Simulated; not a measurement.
# Timings for PbF3: PBE, CCSD(T) and more

PbF3 has 4 atoms, and is taken here with a charge of −1 and with spin multiplicity 1. A run at the CCSD(T)/def2-TZVPPD level (176 basis functions) needed 56 s, on 4 threads of an Arm Neoverse V1, building on an earlier run. Every run below took under a minute.

Neighbour distances: Pb–F 2.12 Å. Single points, run with an electronic-structure code. Settings: no search from other starts; core potential; started from an earlier run. Each one ran with 4 threads of an Arm Neoverse V1.

| Method | Basis | Energy (hartree) | Correlation energy (hartree) | HOMO–LUMO gap (eV) | Wall time | Notes |
| --- | --- | --- | --- | --- | --- | --- |
| PBE-D4 | def2-TZVPD (176 functions) | −492.50335 | – | 5.05 | 1.0 s |  |
| B97M-V | def2-TZVPD (176 functions) | −492.63170 | – | 5.25 | 3.9 s |  |
| r²SCAN-D4 | def2-TZVPD (176 functions) | −492.71295 | – | 5.86 | 2.0 s |  |
| BHLYP-D4 | def2-TZVPD (176 functions) | −492.50484 | – | 8.49 | 1.6 s |  |
| HSE06-D4 | def2-TZVPD (176 functions) | −492.43882 | – | 6.16 | 1.6 s |  |
| PBE0-D4 | def2-TZVPD (176 functions) | −492.45220 | – | 6.87 | 1.6 s |  |
| PBE-QIDH | def2-TZVPD (176 functions) | −492.19145 | – | – | 2.9 s | 7 frozen orbitals |
| MP2 | def2-TZVPD (176 functions) | −491.63682 | −1.19711 | – | 1.8 s | 7 frozen orbitals |
| RPA@PBE | def2-TZVPD (176 functions) | −492.03966 | −1.67499 | – | 2.8 s | 7 frozen orbitals |
| CCSD(T) | def2-TZVPPD (176 functions) | −491.63432 | −1.19461 | – | 56 s | 7 frozen orbitals |

No ratio to PBE-D4/def2-TZVPD is drawn for the higher levels, because of different settings or a start from an earlier run.

The CCSD(T)/def2-TZVPPD run was launched with `dft run in.yaml --threads 4 --pin off --events-out ev --progress --plain --max-ram 3916MiB`.

Times are wall-clock times, each measured once on a host shared with other jobs, which makes it rough. The times of the program are those of a development build of December 2026. Results belong to these settings; their convergence is not shown here.
